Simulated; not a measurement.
# Pd5Ag2: results and run times by method

Pd5Ag2 has 7 atoms, and is taken here with a charge of −1 and with spin multiplicity 2. A run at the MP2/def2-TZVPD level (280 basis functions) took 3.8 min, on 4 threads of an Arm Neoverse V1, building on an earlier run. Every run below took under five minutes.

Neighbour distances: Pd–Ag 2.65 to 2.87 Å, Pd–Pd 2.65 to 2.71 Å. Single points, computed with an electronic-structure code. Settings: def2-TZVPD (280 functions); unrestricted; no search from other starts; core potential; started from an earlier run. Each run used 4 threads of an Arm Neoverse V1.

| Method | Energy (hartree) | Correlation energy (hartree) | Wall time | Notes |
| --- | --- | --- | --- | --- |
| PBE-D4 | −933.97650 | – | 41 s | also forces |
| B97M-V | −933.72601 | – | 2.4 min |  |
| r²SCAN-D4 | −934.12965 | – | 78 s |  |
| PBE0-D4 | −933.70474 | – | 67 s |  |
| MP2 | −931.05407 | −3.57622 | 3.8 min | no frozen orbitals |

No ratio to PBE-D4 is drawn for the higher levels, since the runs differ in settings. ⟨S²⟩ of the unrestricted determinant reaches 1.02, against 0.75 for a pure spin state.

The MP2 run was launched with `dft run in.yaml --threads 4 --pin off --events-out ev --progress --plain --max-ram 4787MiB`.

Each time is the wall time of a single run on a shared host, where other jobs can slow it. The program was a development build of December 2026, and later builds may differ in speed. The results hold for the settings shown, and need not be converged.
